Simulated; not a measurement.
# AuSi2 at 3 levels of theory: results, times and hardware

AuSi2 has 3 atoms, and is taken here with a charge of −1 and with spin multiplicity 3, which need not be its ground state. A run at the PBE0-D4/def2-TZVPD level (129 basis functions) needed 10 s, on 4 threads of an Arm Neoverse V2. Every run below took under a minute.

Neighbour distances: Au–Si 2.40 Å, Si–Si 2.22 Å. Single points, computed with an electronic-structure code. Settings: def2-TZVPD (129 functions); unrestricted; no search from other starts; core potential. Each one ran with 4 threads of an Arm Neoverse V2.

| Method | Energy (hartree) | Wall time | Notes |
| --- | --- | --- | --- |
| PBE-D4 | −714.49528 | 5.5 s | started from an earlier run |
| r²SCAN-D4 | −714.74161 | 13 s | started from an earlier run |
| PBE0-D4 | −714.48444 | 10 s |  |

No ratio to PBE-D4 is drawn for r²SCAN-D4 or PBE0-D4, because of different settings or a start from an earlier run. The highest filled level lies above zero in at least one run, where the extra charge is then held only by the finite basis.

The PBE0-D4 run was launched with `dft run in.yaml --threads 4 --pin off --events-out ev --progress --plain --max-ram 3916MiB`.

Times are wall-clock times, each measured once on a shared host, where other jobs can slow it. The times of the program are those of a development build of December 2026. Results belong to these settings; their convergence is not shown here.
